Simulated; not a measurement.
# Mg3N2: results and run times by method

Mg3N2 has 5 atoms, and is taken here as neutral and with spin multiplicity 5, which need not be its ground state. A run at the RPA@PBE/def2-TZVP level (158 basis functions) needed 8.0 s, on 4 threads of an Arm Neoverse N1, building on an earlier run.

Neighbour distances: Mg–Mg 2.94 Å, Mg–N 2.10 to 2.35 Å, N–N 1.29 Å. Single points, computed with an electronic-structure code. Settings: unrestricted; no search from other starts. Each run used 4 threads of an Arm Neoverse N1.

| Method | Basis | Energy (hartree) | Correlation energy (hartree) | Wall time | Notes |
| --- | --- | --- | --- | --- | --- |
| PBE-D4 | def2-TZVP (158 functions) | −709.22245 | – | 4.1 s | started from an earlier run |
| r²SCAN-D4 | def2-TZVP (158 functions) | −709.57553 | – | 11 s | started from an earlier run |
| HF | 6-31G (57 functions) | −707.59131 | – | 0.60 s |  |
| HSE06-D4 | def2-TZVP (158 functions) | −709.24561 | – | 6.0 s | started from an earlier run |
| PBE0-D4 | def2-TZVP (158 functions) | −709.26703 | – | 6.0 s | started from an earlier run |
| ωB97M-V | def2-TZVP (158 functions) | −709.62665 | – | 20 s | started from an earlier run |
| MP2 | def2-TZVP (158 functions) | −708.64156 | −0.91372 | 4.3 s | 5 frozen orbitals; started from an earlier run |
| RPA@PBE | def2-TZVP (158 functions) | −709.13035 | −1.46778 | 8.0 s | 5 frozen orbitals; started from an earlier run |

No ratio to PBE-D4/def2-TZVP is drawn for the higher levels, because of a start from an earlier run. ⟨S²⟩ of the unrestricted determinant reaches 6.40, against 6.00 for a pure spin state.

The RPA@PBE/def2-TZVP run was launched with `dft run in.yaml --threads 4 --pin off --events-out ev --progress --plain --max-ram 3916MiB`.

Each time is the wall time of a single run on a shared host, where other jobs can slow it. The program was a development build of December 2026, and later builds may differ in speed. Results belong to these settings; their convergence is not shown here.
